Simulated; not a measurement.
# The cost of calculations on Ti23SbO48

The system is a supercell of composition Ti23SbO48 with a charge of −1 per cell. A run at the HSE06 level (72 atoms, 1×1×1 shifted k mesh) took 24 s, on one NVIDIA GB200 GPU and 8 threads of an Arm Neoverse V2. Every run below took under a minute.

Cell: 72 atoms, edges of 9.183, 9.183 and 8.817 Å, angles of 90°, 10.33 Å³ per atom. Single point with forces, populations and analysis of states, run with an electronic-structure code. Settings: plane waves to 420 eV with PAW; a 1×1×1 shifted k mesh; no spin polarisation; symmetry off. HSE06 took 24 s on one NVIDIA GB200 GPU and 8 threads of an Arm Neoverse V2. Result: gap 0.29 eV, largest force 0.375 eV/Å.

At one k point in this cell, the results of HSE06 may be off.

Starting cell: 72 atoms, edges of 9.183, 9.183 and 8.817 Å, angles of 90°, 10.33 Å³ per atom. Its atoms' positions may differ from those above. Relaxation of the atoms, run with an electronic-structure code. Further output: populations. Settings: plane waves to 420 eV with PAW; a 1×1×1 shifted k mesh; no spin polarisation; symmetry off. PBEsol took 8.6 s on one NVIDIA GB200 GPU and 8 threads of an Arm Neoverse V2. Result: gap 0.03 eV.

The HSE06 run was launched with `dft run in.yaml --threads 8 --pin off --max-ram 118750MiB --runs-dir r --events-out ev --progress --plain --backend cuda --devices 0, --max-vram 170GiB`.

Times are wall-clock times, each measured once on a shared host, where other jobs can slow it. Other jobs may have used the GPU too. The times of the program are those of a development build of December 2026. Gaps lie between the cell's highest filled and lowest empty level on the k mesh. The 1×1×1 mesh is coarse, and a denser one would cost more. Results belong to these settings; their convergence is not shown here.
